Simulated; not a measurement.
Timings for C4H2ClFN2: r²SCAN, CCSD(T) and more

C4H2ClFN2 (SMILES Fc1ccnc(Cl)n1) has 10 atoms, and is taken here as neutral and with spin multiplicity 1. A run at the CCSD(T)/def2-SVP level (126 basis functions) needed 41 s, on 2 threads of an Arm Neoverse V1. Every run below took under a minute.

Neighbour distances include: C–Cl 1.72 Å, C–F 1.31 Å, C–N 1.31 to 1.33 Å, C–C 1.39 Å. Single points, run with an electronic-structure code. Each one ran with 2 threads of an Arm Neoverse V1.

Method   Basis                       Energy (hartree)  Correlation energy (hartree)  Wall time  Notes
MP2      def2-TZVPP (287 functions)  −822.05230        −1.43121                      17 s       12 frozen orbitals
CCSD(T)  def2-SVP (126 functions)    −821.24752        −1.20916                      41 s       12 frozen orbitals

No ratio is drawn from the two times, since the runs differ in settings.

Another geometry was used too. Neighbour distances include: C–Cl 1.69 Å, C–F 1.33 Å, C–N 1.31 to 1.32 Å, C–C 1.39 Å. Single point, run with an electronic-structure code. Settings: def2-SVP (126 functions); no search from other starts. r²SCAN-D4 took 3.3 s on 2 threads of an Arm Neoverse V1. Result: energy −822.54196 hartree, HOMO–LUMO gap 4.45 eV.

The CCSD(T)/def2-SVP run was launched with:
    dft run input.yaml --threads 2 --pin off --max-ram 5220MiB --events-out events.jsonl --progress --plain --runs-dir runs

Times are wall-clock times, each measured once on a shared host, where other jobs can slow it. The program was a development build of December 2026, and later builds may differ in speed. Unless noted, its times include a search for a lower state from other starts. The results hold for the settings shown, and need not be converged.
